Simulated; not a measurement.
# Timings for InO2: PBE and r²SCAN

The system is a crystal of composition InO2. A relaxation of cell and atoms at the r²SCAN level (3 atoms, 6×6×6 k mesh) finished in 3.2 min, on 1 thread of an AMD EPYC 7R43 (Zen 3). Every run below took under five minutes.

Starting cell: 3 atoms, space group I4/mmm, edges of 3.957 Å, angles of 125°, 125° and 81.5°, 13.34 Å³ per atom. Relaxation of cell and atoms, run with an electronic-structure code. Further output: populations. Settings: plane waves to 500 eV with PAW; a 6×6×6 k mesh; spin-polarised. r²SCAN took 3.2 min on 1 thread of an AMD EPYC 7R43 (Zen 3). Result: relaxed volume 19.35 Å³/atom, no gap, net moment 1.00 μB.

Starting cell: 3 atoms, space group I4/mmm, edges of 4.459 Å, angles of 138.6°, 138.6° and 59.9°, 12.77 Å³ per atom. Relaxation of cell and atoms, run with an electronic-structure code. Further output: populations. Settings: plane waves to 420 eV with PAW; an 8×8×8 k mesh; spin-polarised. PBE took 62 s on 1 thread of an Intel Xeon Platinum 8375C (Ice Lake). Result: relaxed volume 12.99 Å³/atom, no gap, net moment 1.00 μB.

The r²SCAN run was launched with `dft run input.yaml --threads 1 --pin off --max-ram 2560MiB --backend cpu --events-out ev --progress --plain --runs-dir out`.

Each time is the wall time of a single run on a host shared with other jobs, which makes it rough. The times of the program are those of a development build of December 2026. Some runs may not have reached the lowest state. The results hold for the settings shown, and need not be converged.
